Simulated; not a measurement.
# Timings for CH6AlBS: HF and ωB97X

CH6AlBS has 10 atoms, and is taken here with a charge of +1 and with spin multiplicity 2. A run at the ωB97X/cc-pVDZ level (94 basis functions) took 32 s, on 2 threads of an AMD EPYC 9R14 (Zen 4).

Neighbour distances include: B–S 1.77 Å, Al–C 1.96 Å, Al–B 2.12 Å, S–H 1.35 Å. Single point with forces, run with an electronic-structure code. Settings: cc-pVDZ (94 functions); restricted open-shell. ωB97X took 32 s on 2 threads of an AMD EPYC 9R14 (Zen 4). Result: energy −706.81620 hartree.

Another geometry was used too. Neighbour distances include: B–S 1.98 Å, Al–C 2.19 Å, Al–B 2.37 Å, S–H 1.51 Å. The geometry need not be a minimum. Single point with forces, run with an electronic-structure code. Settings: ANO-RCC-VTZP (212 functions); unrestricted; density fitting. HF took 18 s on 2 threads of an AMD EPYC 9R14 (Zen 4). Result: energy −706.69036 hartree.

The ωB97X/cc-pVDZ run was launched with `dft run in.yaml --threads 2 --pin off --events-out ev --progress --plain --max-ram 4352MiB`.

Each time is the wall time of a single run on a shared host, where other jobs can slow it. The program was a development build of December 2026, and later builds may differ in speed. Unless noted, its times include a search for a lower state from other starts. The results hold for the settings shown, and need not be converged.
